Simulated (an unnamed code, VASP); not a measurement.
# PdF: LDA and PBE0

The system is a crystal of composition PdF. A run at the PBE0 level (2 atoms, 6×6×6 k mesh) took 14 min in VASP, with 4 MPI ranks on an Intel Xeon Platinum 8559C (Emerald Rapids).

Cell: 2 atoms, space group Fm-3m, edges of 3.413 Å, angles of 60°, 14.06 Å³ per atom. Single point with populations, run with VASP 6.6.1. Settings: plane waves to 520 eV with PAW (F, Pd); a 6×6×6 k mesh; spin-polarised. PBE0 took 14 min with 4 MPI ranks on an Intel Xeon Platinum 8559C (Emerald Rapids). Result: no gap, pressure 0.3 GPa, net moment 1.08 μB.

The time of PBE0 includes a first step with PBE, which took 8.1 s.

Starting cell: 2 atoms, space group Fm-3m, edges of 3.047 Å, angles of 60°, 10.00 Å³ per atom. Relaxation of cell and atoms, run with the unnamed code. Settings: plane waves to 420 eV with PAW; a 16×16×16 k mesh; no spin polarisation; LDA. Result: relaxed volume 12.55 Å³/atom, no gap.

Each step of the PBE0 run was launched with `mpirun -np 4 vasp_std > vasp.out`.

Each time is the wall time of a single run on a shared host, where other jobs can slow it. Results belong to these settings; their convergence is not shown here.
